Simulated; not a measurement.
What revPBE and r²SCAN cost for CH6BCl2N

CH6BCl2N has 11 atoms, and is taken here with a charge of −1 and with spin multiplicity 2. A run at the r²SCAN/def2-TZVPP level (261 basis functions) finished in 8.5 s, on 4 threads of an Arm Neoverse V2. Every run below took under ten seconds.

Neighbour distances include: B–Cl 1.85 Å, B–N 1.63 Å, B–C 1.59 Å, N–H 1.02 Å. Single points with forces, run with an electronic-structure code. Settings: unrestricted. Each run used 4 threads of an Arm Neoverse V2.

Method             Basis                       Energy (hartree)  Wall time  Notes
revPBE-D3(BJ)-ATM  cc-pVDZ (108 functions)     −1041.59802       1.5 s      density fitting
r²SCAN             def2-TZVPP (261 functions)  −1041.74885       8.5 s

No ratio is drawn from the two times, since the runs differ in settings.

The r²SCAN/def2-TZVPP run was launched with:
    dft run in.yaml --threads 4 --pin off --events-out ev --progress --plain --max-ram 10444MiB

Each time is the wall time of a single run on a shared host, where other jobs can slow it. The times of the program are those of a development build of December 2026. Unless noted, its times include a search for a lower state from other starts. The results hold for the settings shown, and need not be converged.
